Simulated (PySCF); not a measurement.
# Timings for C2H3BCl2O2: PW91 and PBE0

C2H3BCl2O2 has 10 atoms, and is taken here as neutral and with spin multiplicity 1. An NMR calculation at the PBE0/pcSseg-1 level (148 basis functions) finished in 11 s in PySCF, on 1 thread of an Arm Neoverse V2.

Neighbour distances include: B–Cl 1.81 Å, C–O 1.24 to 1.45 Å, B–O 1.61 Å, B–C 1.65 Å. NMR calculations with field gradients, computed with PySCF 2.14.0 (with in-house routines). Settings: density fitting. Each run used 1 thread of an Arm Neoverse V2.
- PW91 (aug-pcSseg-1, 223 functions; continuum solvent, acetonitrile; also a triplet excitation): 18 s; mean C shielding 52.8 ppm, mean H shielding 25.82 ppm, HOMO–LUMO gap 4.61 eV
- PBE0 (pcSseg-1, 148 functions): 11 s; mean C shielding 58.4 ppm, mean H shielding 26.30 ppm, HOMO–LUMO gap 6.18 eV

No ratio is drawn from the two times, since the runs differ in settings.

Each time is the wall time of a single run on a shared host, where other jobs can slow it. The results hold for the settings shown, and need not be converged.
